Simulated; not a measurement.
What HF and r²SCAN cost for AlBH4SeO

AlBH4SeO (SMILES B=[O+][AlH2-][SeH]) has 8 atoms, and is taken here as neutral and with spin multiplicity 1. A run at the r²SCAN-D4/def2-SVP level (98 basis functions) needed 2.2 s, on 2 threads of an Arm Neoverse V1.

Neighbour distances include: Al–Se 2.34 Å, Al–O 1.90 Å, B–O 1.19 Å, Se–H 1.43 Å. Single points, computed with an electronic-structure code. Hardware for each run: 2 threads of an Arm Neoverse V1.

Method     Basis                    Energy (hartree)  Wall time  Notes
r²SCAN-D4  def2-SVP (98 functions)  −2745.99680       2.2 s      no search from other starts
HF         STO-3G (41 functions)    −2713.21894       0.20 s

No cost ratio is given, since the runs differ in settings.

The r²SCAN-D4/def2-SVP run was launched with:
    dft run input.yaml --threads 2 --pin off --max-ram 4350MiB --events-out events.jsonl --progress --plain --runs-dir runs

Each time is the wall time of a single run on a shared host, where other jobs can slow it. The program was a development build of December 2026, and later builds may differ in speed. Unless noted, its times include a search for a lower state from other starts. Results belong to these settings; their convergence is not shown here.
